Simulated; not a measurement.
# HfN2 at 10 levels of theory: results, times and hardware

HfN2 has 3 atoms, and is taken here with a charge of +1 and with spin multiplicity 4, which need not be its ground state. A run at the CCSDT(Q)/def2-TZVPP level (118 basis functions) finished in 2.2 min, on one NVIDIA H100 GPU and 2 threads of an AMD EPYC 7R13 (Zen 3). Every run below took under five minutes.

Neighbour distances: Hf–N 1.98 Å, N–N 1.35 Å. Single points, run with an electronic-structure code. Settings: def2-TZVPP (118 functions); unrestricted; core potential.

| Method | Energy (hartree) | Correlation energy (hartree) | Wall time | Hardware | Notes |
| --- | --- | --- | --- | --- | --- |
| PBE | −157.06346 | – | 26 s | 1 × NVIDIA H100 + 2 threads, AMD EPYC 7R13 (Zen 3) |  |
| r²SCAN | −157.11919 | – | 33 s | 1 × NVIDIA H100 + 2 threads, AMD EPYC 7R13 (Zen 3) | also forces |
| HF | −156.08458 | – | 19 s | 1 thread, AMD EPYC 7R13 (Zen 3) |  |
| B3LYP | −157.16425 | – | 9.5 s | 1 × NVIDIA H100 + 2 threads, AMD EPYC 7R13 (Zen 3) |  |
| HSE06 | −157.00477 | – | 8.5 s | 1 × NVIDIA H100 + 2 threads, AMD EPYC 7R13 (Zen 3) |  |
| PBE0 | −157.01009 | – | 11 s | 1 × NVIDIA H100 + 2 threads, AMD EPYC 7R13 (Zen 3) | also forces |
| B2PLYP | −156.89799 | – | 16 s | 1 × NVIDIA H100 + 2 threads, AMD EPYC 7R13 (Zen 3) | 6 frozen orbitals |
| RPA@PBE | −156.72447 | −0.72670 | 23 s | 1 × NVIDIA H100 + 2 threads, AMD EPYC 7R13 (Zen 3) | 6 frozen orbitals |
| CCSD(T) | −156.51586 | −0.43128 | 35 s | 1 × NVIDIA H100 + 2 threads, AMD EPYC 7R13 (Zen 3) | 6 frozen orbitals; also forces |
| CCSDT(Q) | −156.52305 | −0.43847 | 2.2 min | 1 × NVIDIA H100 + 2 threads, AMD EPYC 7R13 (Zen 3) | 6 frozen orbitals |

No ratio to PBE is drawn for the higher levels, because of different settings or searches for a lower state. ⟨S²⟩ of the unrestricted determinant reaches 4.50, against 3.75 for a pure spin state. CCSDT(Q) lies 7.19 millihartree below CCSD(T). The T1 diagnostic reaches 0.082, so coupled cluster is less dependable here than usual.

The CCSDT(Q) run was launched with `dft run in.yaml --threads 2 --pin off --events-out ev --progress --plain --max-ram 24576MiB --backend cuda --devices 0, --max-vram 18GiB`.

Each time is the wall time of a single run on a shared host, where other jobs can slow it. Other jobs may have used the GPU too. The times of the program are those of a development build of December 2026. Unless noted, its times include a search for a lower state from other starts. The results hold for the settings shown, and need not be converged.
